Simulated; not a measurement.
# Ga2H2Cl2F2: results and run times by method

Ga2H2Cl2F2 has 8 atoms, and is taken here as neutral and with spin multiplicity 1. A run at the CCSD(T)/def2-SVP level (138 basis functions) finished in 38 s, on 2 threads of an Arm Neoverse V2.

Neighbour distances: Ga–Ga 2.99 Å, Ga–Cl 2.12 Å, Ga–F 1.90 to 1.97 Å, Ga–H 1.55 Å. Single points, run with an electronic-structure code. Each one ran with 2 threads of an Arm Neoverse V2.

| Method | Basis | Energy (hartree) | Correlation energy (hartree) | Wall time | Notes |
| --- | --- | --- | --- | --- | --- |
| MP2 | def2-TZVPP (270 functions) | −4967.24395 | −1.32936 | 12 s | 30 frozen orbitals |
| CCSD(T) | def2-SVP (138 functions) | −4965.95656 | −1.10141 | 38 s | 30 frozen orbitals |

No cost ratio is given, since the runs differ in settings.

The CCSD(T)/def2-SVP run was launched with `dft run input.yaml --threads 2 --pin off --max-ram 6090MiB --events-out events.jsonl --progress --plain --runs-dir runs`.

Times are wall-clock times, each measured once on a shared host, where other jobs can slow it. The program was a development build of December 2026, and later builds may differ in speed. Unless noted, its times include a search for a lower state from other starts. The results hold for the settings shown, and need not be converged.
